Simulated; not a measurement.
# What PBE and CCSD(T) cost for MoSi

MoSi has 2 atoms, and is taken here as neutral and with spin multiplicity 3, which need not be its ground state. A run at the CCSD(T)/def2-TZVPP level (98 basis functions) needed 34 s, on one NVIDIA H100 GPU and 2 threads of an AMD EPYC 7R13 (Zen 3).

Neighbour distances: Mo–Si 2.21 Å. Single points, computed with an electronic-structure code. Settings: unrestricted; core potential.

| Method | Basis | Energy (hartree) | Correlation energy (hartree) | Wall time | Hardware | Notes |
| --- | --- | --- | --- | --- | --- | --- |
| PBE | def2-SVP (49 functions) | −357.31070 | – | 29 s | 1 thread, Arm Neoverse V2 |  |
| r²SCAN | def2-SVP (49 functions) | −357.43783 | – | 54 s | 1 thread, Arm Neoverse V2 |  |
| HF | def2-SVP (49 functions) | −356.28144 | – | 2.9 s | 1 thread, Arm Neoverse V2 |  |
| B3LYP | def2-SVP (49 functions) | −357.46631 | – | 32 s | 1 thread, Arm Neoverse V2 |  |
| HSE06 | def2-SVP (49 functions) | −357.29012 | – | 24 s | 1 thread, Arm Neoverse V2 |  |
| PBE0 | def2-SVP (49 functions) | −357.29675 | – | 15 s | 1 thread, Arm Neoverse V2 |  |
| B2PLYP | def2-SVP (49 functions) | −357.10584 | – | 17 s | 1 thread, Arm Neoverse V2 | 9 frozen orbitals |
| RPA@PBE | def2-SVP (49 functions) | −356.56492 | −0.37701 | 34 s | 1 thread, Arm Neoverse V2 | 9 frozen orbitals |
| CCSD(T) | def2-SVP (49 functions) | −356.46819 | −0.18676 | 17 s | 1 thread, Arm Neoverse V2 | 9 frozen orbitals |
| CCSD(T) | def2-TZVPP (98 functions) | −356.64297 | −0.24087 | 34 s | 1 × NVIDIA H100 + 2 threads, AMD EPYC 7R13 (Zen 3) | 9 frozen orbitals |

No ratio to PBE/def2-SVP is drawn for the higher levels, because of different hardware or settings or searches for a lower state. ⟨S²⟩ of the unrestricted determinant reaches 4.51, against 2.00 for a pure spin state. The T1 diagnostic reaches 0.099, so coupled cluster is less dependable here than usual. A busy host probably lengthened the run of CCSD(T)/def2-TZVPP.

The CCSD(T)/def2-TZVPP run was launched with `dft run in.yaml --threads 2 --pin off --events-out ev --progress --plain --max-ram 24576MiB --backend cuda --devices 0, --max-vram 18GiB`.

Times are wall-clock times, each measured once on a shared host, where other jobs can slow it. Other jobs may have used the GPU too. The program was a development build of December 2026, and later builds may differ in speed. Unless noted, its times include a search for a lower state from other starts. The results hold for the settings shown, and need not be converged.
